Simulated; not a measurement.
# Timings for C4H6BF2N: r²SCAN, CCSD(T) and more

C4H6BF2N (SMILES FB(F)C1CCC=N1) has 14 atoms, and is taken here as neutral and with spin multiplicity 1. A run at the CCSD(T)/def2-SVP level (142 basis functions) needed 36 s, on 4 threads of an Arm Neoverse V1. Every run below took under a minute.

Neighbour distances include: B–F 1.32 to 1.33 Å, C–N 1.27 to 1.48 Å, C–C 1.51 to 1.56 Å, B–C 1.58 Å. Single points, run with an electronic-structure code. Each one ran with 4 threads of an Arm Neoverse V1.

| Method | Basis | Energy (hartree) | Correlation energy (hartree) | Wall time | Notes |
| --- | --- | --- | --- | --- | --- |
| MP2 | def2-TZVPP (332 functions) | −434.70998 | −1.44056 | 8.7 s | 8 frozen orbitals |
| CCSD(T) | def2-SVP (142 functions) | −433.99061 | −1.23241 | 36 s | 8 frozen orbitals |

No ratio is drawn from the two times, since the runs differ in settings.

Another geometry was used too. Neighbour distances include: B–F 1.31 to 1.32 Å, C–N 1.26 to 1.46 Å, C–C 1.50 to 1.56 Å, B–C 1.60 Å. Single point, run with an electronic-structure code. Settings: def2-SVP (142 functions); no search from other starts. r²SCAN-D4 took 1.8 s on 4 threads of an Arm Neoverse V1. Result: energy −434.88084 hartree.

The CCSD(T)/def2-SVP run was launched with `dft run input.yaml --threads 4 --pin off --max-ram 7830MiB --events-out events.jsonl --progress --plain --runs-dir runs`.

Times are wall-clock times, each measured once on a shared host, where other jobs can slow it. The program was a development build of December 2026, and later builds may differ in speed. Unless noted, its times include a search for a lower state from other starts. Results belong to these settings; their convergence is not shown here.
